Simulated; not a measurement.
What r²SCAN and CCSD(T) cost for C4H10SSe

C4H10SSe (SMILES CC([SeH])CCS) has 16 atoms, and is taken here as neutral and with spin multiplicity 1. A run at the CCSD(T)/def2-SVP level (156 basis functions) finished in 42 s, on 4 threads of an Arm Neoverse V2. Every run below took under a minute.

Neighbour distances include: C–Se 2.00 Å, C–S 1.84 Å, C–C 1.52 to 1.53 Å, Se–H 1.49 Å. Single points, run with an electronic-structure code. Each run used 4 threads of an Arm Neoverse V2.

Method   Basis                       Energy (hartree)  Correlation energy (hartree)  Wall time  Notes
MP2      def2-TZVPP (354 functions)  −2955.89318       −1.16331                      10 s       18 frozen orbitals
CCSD(T)  def2-SVP (156 functions)    −2955.18073       −1.05585                      42 s       18 frozen orbitals

No ratio is drawn from the two times, since the runs differ in settings.

Another geometry was used too. Neighbour distances include: C–Se 2.00 Å, C–S 1.83 Å, C–C 1.52 Å, Se–H 1.45 Å. Single point, run with an electronic-structure code. Settings: def2-SVP (156 functions); no search from other starts. r²SCAN-D4 took 2.0 s on 4 threads of an Arm Neoverse V2. Result: energy −2957.52569 hartree.

The CCSD(T)/def2-SVP run was launched with:
    dft run input.yaml --threads 4 --pin off --max-ram 7830MiB --events-out events.jsonl --progress --plain --runs-dir runs

Times are wall-clock times, each measured once on a shared host, where other jobs can slow it. The times of the program are those of a development build of December 2026. Unless noted, its times include a search for a lower state from other starts. The results hold for the settings shown, and need not be converged.
